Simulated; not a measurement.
# The cost of calculations on CH3AlSSi

CH3AlSSi has 7 atoms, and is taken here as neutral and with spin multiplicity 1. A run at the CCSD(T)/def2-TZVPP level (199 basis functions) finished in 44 s, on 2 threads of an Arm Neoverse V1. Every run below took under a minute.

Neighbour distances include: Si–S 1.94 Å, Al–Si 2.49 Å, Si–C 1.74 Å, Al–C 1.83 Å. Single points, run with an electronic-structure code. Settings: def2-TZVPP (199 functions). Hardware for each run: 2 threads of an Arm Neoverse V1.
- PBE-D4: 2.7 s; energy −969.54771 hartree
- r²SCAN-D4: 6.5 s; energy −969.94835 hartree
- B3LYP-D4: 3.5 s; energy −970.11683 hartree
- PBE0-D4: 4.0 s; energy −969.62905 hartree, HOMO–LUMO gap 5.30 eV
- ωB97M-V: 12 s; energy −969.97028 hartree
- CCSD(T) (16 frozen orbitals): 44 s; energy −968.59942 hartree, correlation energy −0.59016 hartree

On like hardware and at like settings, r²SCAN-D4 took about 2.4 times as long as PBE-D4, ωB97M-V about 4.5 times and CCSD(T) about 17 times.

The CCSD(T) run was launched with `dft run in.yaml --threads 2 --pin off --events-out ev --progress --plain --max-ram 4352MiB`.

Times are wall-clock times, each measured once on a shared host, where other jobs can slow it. The program was a development build of December 2026, and later builds may differ in speed. Unless noted, its times include a search for a lower state from other starts. The results hold for the settings shown, and need not be converged.
